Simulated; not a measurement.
Timings for C2H6F2OSi: PBE, CCSD(T) and more

C2H6F2OSi (SMILES C[Si](F)(F)CO) has 12 atoms, and is taken here as neutral and with spin multiplicity 1. A run at the CCSD(T)/def2-TZVPP level (281 basis functions) needed 11 min, on 4 threads of an Arm Neoverse N1.

Neighbour distances include: Si–F 1.59 to 1.60 Å, Si–C 1.84 to 1.87 Å, C–O 1.43 Å, O–H 0.96 Å. Single points, computed with an electronic-structure code. Hardware for each run: 4 threads of an Arm Neoverse N1.

Method     Basis                       Energy (hartree)  Correlation energy (hartree)  HOMO–LUMO gap (eV)  Dipole (D)  Wall time  Notes
PBE-D4     def2-TZVPP (281 functions)  −644.01898        –                             5.84                0.79        4.9 s      also forces
r²SCAN-D4  def2-TZVPP (281 functions)  −644.35436        –                             6.70                0.80        9.5 s      also forces
PBE0-D4    def2-TZVPP (281 functions)  −644.06016        –                             8.35                –           6.5 s
ωB97M-V    def2-TZVPP (281 functions)  −644.41258        –                             12.30               0.77        23 s       also forces
ωB97X-V    def2-TZVPP (281 functions)  −644.38328        –                             12.81               –           16 s
B2PLYP     def2-TZVPP (281 functions)  −644.19855        –                             –                   –           12 s       10 frozen orbitals
MP2        def2-QZVPP (535 functions)  −643.55520        −1.30481                      –                   –           52 s       10 frozen orbitals
CCSD(T)    def2-TZVPP (281 functions)  −643.50198        −1.27785                      –                   –           11 min     10 frozen orbitals

With matching settings and hardware, r²SCAN-D4/def2-TZVPP took about 1.9 times as long as PBE-D4/def2-TZVPP, and ωB97M-V/def2-TZVPP about 4.7 times. No ratio to PBE-D4/def2-TZVPP is drawn for the other higher levels, since the runs differ in settings.

The CCSD(T)/def2-TZVPP run was launched with:
    dft run in.yaml --threads 4 --pin off --events-out ev --progress --plain --max-ram 10444MiB

Times are wall-clock times, each measured once on a shared host, where other jobs can slow it. The program was a development build of December 2026, and later builds may differ in speed. Unless noted, its times include a search for a lower state from other starts. Results belong to these settings; their convergence is not shown here.
